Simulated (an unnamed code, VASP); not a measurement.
# What PBE and r²SCAN cost for Sr3Nb3O9

The system is a slab of composition Sr3Nb3O9. A run at the r²SCAN+rVV10 level (15 atoms, 12×12×1 k mesh) finished in 1.8 h in VASP, with 1 MPI rank on an Intel Xeon.

Cell: 15 atoms, edges of 4.028, 4.028 and 24.069 Å, angles of 90°. Single point with forces and stress, computed with VASP 6.6.1. Settings: plane waves to 580 eV with PAW (Nb_sv, O, Sr_sv); a 12×12×1 k mesh; no spin polarisation. r²SCAN+rVV10 took 1.8 h with 1 MPI rank on an Intel Xeon. Result: no gap, largest force 0.054 eV/Å.

The time of r²SCAN+rVV10 includes a first step with PBE, which took 38 min.

Another structure of this composition: 15 atoms, edges of 5.745, 5.745 and 20.863 Å, angles of 90°, 90° and 120°. Single point with forces, stress and fields on a grid, computed with the unnamed code. Settings: plane waves to 420 eV with PAW; a 6×6×1 k mesh; no spin polarisation; PBE. Result: no gap, largest force 9.194 eV/Å.

The forces show that the atoms are well away from equilibrium.

Each step of the r²SCAN+rVV10 run was launched with `mpirun -np 1 vasp_std > vasp.out`.

Times are wall-clock times, each measured once on a shared host, where other jobs can slow it. Results belong to these settings; their convergence is not shown here.
